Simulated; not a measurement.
# Timings for CH3BrFGe: BLYP, CCSD(T) and more

CH3BrFGe (SMILES [CH3][Ge]([F])[Br]) has 7 atoms, and is taken here as neutral and with spin multiplicity 2. A run at the CCSD(T)/def2-TZVPP level (200 basis functions) needed 8.0 s, on one NVIDIA H100 GPU and 2 threads of an AMD EPYC 7R13 (Zen 3). Every run below took under a minute.

Neighbour distances: Ge–Br 2.32 Å, Ge–F 1.75 Å, Ge–C 1.96 Å, C–H 1.09 Å. Single points, computed with an electronic-structure code. Settings: unrestricted.

| Method | Basis | Energy (hartree) | Correlation energy (hartree) | Dipole (D) | Wall time | Hardware | Notes |
| --- | --- | --- | --- | --- | --- | --- | --- |
| BLYP-D4 | def2-TZVPP (200 functions) | −4791.10276 | – | – | 3.8 s | 2 threads, AMD EPYC 7R13 (Zen 3) |  |
| revPBE-D4 | def2-TZVPP (200 functions) | −4790.62447 | – | – | 3.7 s | 2 threads, AMD EPYC 7R13 (Zen 3) |  |
| B97M-V | def2-TZVPP (200 functions) | −4790.14838 | – | – | 16 s | 2 threads, AMD EPYC 7R13 (Zen 3) |  |
| r²SCAN-D4 | def2-TZVPP (200 functions) | −4790.95187 | – | 2.83 | 9.5 s | 2 threads, AMD EPYC 7R13 (Zen 3) | also forces |
| HSE06-D4 | def2-TZVPP (200 functions) | −4790.33626 | – | – | 7.5 s | 2 threads, AMD EPYC 7R13 (Zen 3) |  |
| PBE0-D4 | def2-TZVPP (200 functions) | −4790.33763 | – | – | 6.5 s | 2 threads, AMD EPYC 7R13 (Zen 3) |  |
| r²SCANh-D4 | def2-TZVPP (200 functions) | −4790.93592 | – | – | 12 s | 2 threads, AMD EPYC 7R13 (Zen 3) |  |
| B2PLYP | def2-TZVPP (200 functions) | −4790.19489 | – | – | 10 s | 2 threads, AMD EPYC 7R13 (Zen 3) | 20 frozen orbitals |
| MP2 | def2-QZVPP (382 functions) | −4788.61300 | −1.54466 | – | 4.6 s | 1 × NVIDIA H100 + 2 threads, AMD EPYC 7R13 (Zen 3) | 20 frozen orbitals |
| RPA@PBE | def2-TZVPP (200 functions) | −4788.32967 | −1.43199 | – | 8.0 s | 2 threads, AMD EPYC 7R13 (Zen 3) | 20 frozen orbitals |
| CCSD(T) | def2-TZVPP (200 functions) | −4787.94841 | −0.97818 | – | 8.0 s | 1 × NVIDIA H100 + 2 threads, AMD EPYC 7R13 (Zen 3) | 20 frozen orbitals |

No ratio to BLYP-D4/def2-TZVPP is drawn for the higher levels, because of different hardware or settings or searches for a lower state.

The CCSD(T)/def2-TZVPP run was launched with `dft run in.yaml --threads 2 --pin off --events-out ev --progress --plain --max-ram 31744MiB --backend cuda --devices 0, --max-vram 18GiB`.

Times are wall-clock times, each measured once on a host shared with other jobs, which makes it rough. Other jobs may have used the GPU too. The times of the program are those of a development build of December 2026. Unless noted, its times include a search for a lower state from other starts. Results belong to these settings; their convergence is not shown here.
